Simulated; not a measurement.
# Timings for Si2H2BrClF: HF and r²SCAN

Si2H2BrClF (SMILES F[Si]([SiH2+])(Cl)Br) has 7 atoms, and is taken here with a charge of +1 and with spin multiplicity 1. A run at the r²SCAN-D4/def2-SVP level (110 basis functions) finished in 1.8 s, on 2 threads of an Intel Xeon Platinum 8375C (Ice Lake). Every run below took under ten seconds.

Neighbour distances include: Si–Br 2.19 Å, Si–Cl 1.97 Å, Si–Si 2.41 Å, Si–F 1.60 Å. Single points, computed with an electronic-structure code. Hardware for each run: 2 threads of an Intel Xeon Platinum 8375C (Ice Lake).

| Method | Basis | Energy (hartree) | HOMO–LUMO gap (eV) | Wall time | Notes |
| --- | --- | --- | --- | --- | --- |
| r²SCAN-D4 | def2-SVP (110 functions) | −3713.34740 | 2.24 | 1.8 s | no search from other starts |
| HF | STO-3G (52 functions) | −3669.53361 | – | 0.45 s |  |

No cost ratio is given, since the runs differ in settings.

The r²SCAN-D4/def2-SVP run was launched with `dft run input.yaml --threads 2 --pin off --max-ram 4350MiB --events-out events.jsonl --progress --plain --runs-dir runs`.

Times are wall-clock times, each measured once on a shared host, where other jobs can slow it. The program was a development build of December 2026, and later builds may differ in speed. Unless noted, its times include a search for a lower state from other starts. The results hold for the settings shown, and need not be converged.
